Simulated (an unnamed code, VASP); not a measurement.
# Timings for RhB: HSEsol and more

The system is a crystal of composition RhB. A run at the HSEsol level (4 atoms, 5×5×4 k mesh) needed 15 min in VASP, with 1 MPI rank on an Intel Xeon 6975P-C (Granite Rapids).

Cell: 4 atoms, space group P6_3/mmc, edges of 3.377, 3.377 and 4.096 Å, angles of 90°, 90° and 120°, 10.11 Å³ per atom. Single points with forces and stress, computed with VASP 6.6.1. Settings: no spin polarisation.
- LDA (plane waves to 500 eV with PAW (B, Rh_pv); 9×9×6 mesh): 26 s with 1 MPI rank on an Intel Xeon; no gap, pressure −9.5 GPa
- PBEsol (plane waves to 500 eV with PAW (B, Rh_pv); 9×9×6 mesh): 25 s with 1 MPI rank on an Intel Xeon; no gap, pressure −4.4 GPa
- r²SCAN-D3(BJ) (plane waves to 550 eV with PAW (B, Rh_pv); 12×12×9 mesh): 3.6 min with 1 MPI rank on an Intel Xeon; no gap, pressure −3.4 GPa
- HSEsol (plane waves to 520 eV with PAW (B, Rh_pv); 5×5×4 mesh; PRECFOCK = Fast; also field gradients): 15 min with 1 MPI rank on an Intel Xeon 6975P-C (Granite Rapids); no gap, pressure −9.7 GPa

No ratio to LDA is drawn for r²SCAN-D3(BJ) or HSEsol, since the runs differ in hardware or settings. The times of r²SCAN-D3(BJ) and HSEsol include a first step with PBE, which took 44 s and 5.9 s.

The starting cell is the same as above. Relaxations of cell and atoms, run with the unnamed code. Settings: an 18×18×12 k mesh; no spin polarisation.
- PBE (plane waves to 420 eV with PAW): relaxed volume 10.24 Å³/atom, no gap
- r²SCAN (plane waves to 500 eV with PAW): relaxed volume 10.10 Å³/atom, no gap

Each step of the HSEsol run was launched with `mpirun -np 1 vasp_std > vasp.out`.

Times are wall-clock times, each measured once on a shared host, where other jobs can slow it. The unnamed code was a development build of December 2026. Results belong to these settings; their convergence is not shown here.
